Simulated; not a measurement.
# Timings for C2H4Al2F: r²SCAN, CCSD(T) and more

C2H4Al2F has 9 atoms, and is taken here as neutral and with spin multiplicity 2. A run at the CCSD(T)/def2-SVP level (98 basis functions) finished in 20 s, on 2 threads of an Arm Neoverse V1.

Neighbour distances include: Al–Al 2.84 Å, Al–F 1.82 to 1.92 Å, Al–C 2.00 to 2.03 Å, C–C 1.34 Å. Single points, run with an electronic-structure code. Settings: unrestricted. Each run used 2 threads of an Arm Neoverse V1.

| Method | Basis | Energy (hartree) | Correlation energy (hartree) | Dipole (D) | Wall time | Notes |
| --- | --- | --- | --- | --- | --- | --- |
| PBE0 | def2-TZVPD (236 functions) | −662.99499 | – | 2.92 | 17 s | also forces |
| MP2 | def2-TZVPP (233 functions) | −662.14415 | −0.69378 | – | 26 s | 13 frozen orbitals |
| CCSD(T) | def2-SVP (98 functions) | −661.68859 | −0.61748 | – | 20 s | 13 frozen orbitals |

No ratio to PBE0/def2-TZVPD is drawn for MP2/def2-TZVPP or CCSD(T)/def2-SVP, since the runs differ in settings. ⟨S²⟩ of the unrestricted determinant reaches 0.96, against 0.75 for a pure spin state.

Another geometry was used too. Neighbour distances include: Al–Al 2.73 Å, Al–F 1.79 to 1.90 Å, Al–C 2.05 to 2.08 Å, C–C 1.33 Å. Single point, computed with an electronic-structure code. Settings: def2-SVP (98 functions); unrestricted; no search from other starts. r²SCAN-D4 took 4.5 s on 2 threads of an Arm Neoverse V1. Result: energy −662.89124 hartree.

The CCSD(T)/def2-SVP run was launched with `dft run input.yaml --threads 2 --pin off --max-ram 4350MiB --events-out events.jsonl --progress --plain --runs-dir runs`.

Each time is the wall time of a single run on a host shared with other jobs, which makes it rough. The times of the program are those of a development build of December 2026. Unless noted, its times include a search for a lower state from other starts. The results hold for the settings shown, and need not be converged.
